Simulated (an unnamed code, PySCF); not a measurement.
# What r²SCAN and CCSD(T) cost for C4H11PSi2

C4H11PSi2 (SMILES CC#C[SiH2]P[SiH2]C) has 18 atoms, and is taken here as neutral and with spin multiplicity 1. A run at the CCSD(T)/def2-SVP level (165 basis functions) took 32 s in the unnamed code, on 4 threads of an Arm Neoverse V2.

Neighbour distances include: Si–P 2.27 to 2.28 Å, Si–C 1.82 to 1.88 Å, C–C 1.22 to 1.45 Å, P–H 1.43 Å. Single points, computed with the unnamed code. Each run used 4 threads of an Arm Neoverse V2.

| Method | Basis | Energy (hartree) | Correlation energy (hartree) | Wall time | Notes |
| --- | --- | --- | --- | --- | --- |
| MP2 | def2-TZVPP (404 functions) | −1077.61240 | −1.05963 | 11 s | 19 frozen orbitals |
| CCSD(T) | def2-SVP (165 functions) | −1077.03773 | −0.98153 | 32 s | 19 frozen orbitals |

No ratio is drawn from the two times, since the runs differ in settings.

Another geometry was used too. Neighbour distances include: Si–P 2.24 Å, Si–C 1.84 to 1.90 Å, C–C 1.21 to 1.45 Å, P–H 1.38 Å. TDDFT calculation with polarisability, run with PySCF 2.14.0 (with in-house routines). Settings: def2-SVPD (240 functions); density fitting; PBE0 (6 singlets and 2 triplets). Result: lowest singlet excitation 5.77 eV, HOMO–LUMO gap 6.94 eV.

Another geometry was used too. Neighbour distances include: Si–P 2.23 to 2.24 Å, Si–C 1.85 to 1.90 Å, C–C 1.21 to 1.45 Å, P–H 1.38 Å. Single point, computed with the unnamed code. Settings: def2-SVP (165 functions); no search from other starts. r²SCAN-D4 took 2.0 s on 4 threads of an Arm Neoverse V2. Result: energy −1078.77261 hartree.

The CCSD(T)/def2-SVP run was launched with `dft run input.yaml --threads 4 --pin off --max-ram 7830MiB --events-out events.jsonl --progress --plain --runs-dir runs`.

Times are wall-clock times, each measured once on a host shared with other jobs, which makes it rough. The times of the unnamed code are those of a development build of December 2026. Unless noted, its times include a search for a lower state from other starts. The results hold for the settings shown, and need not be converged.
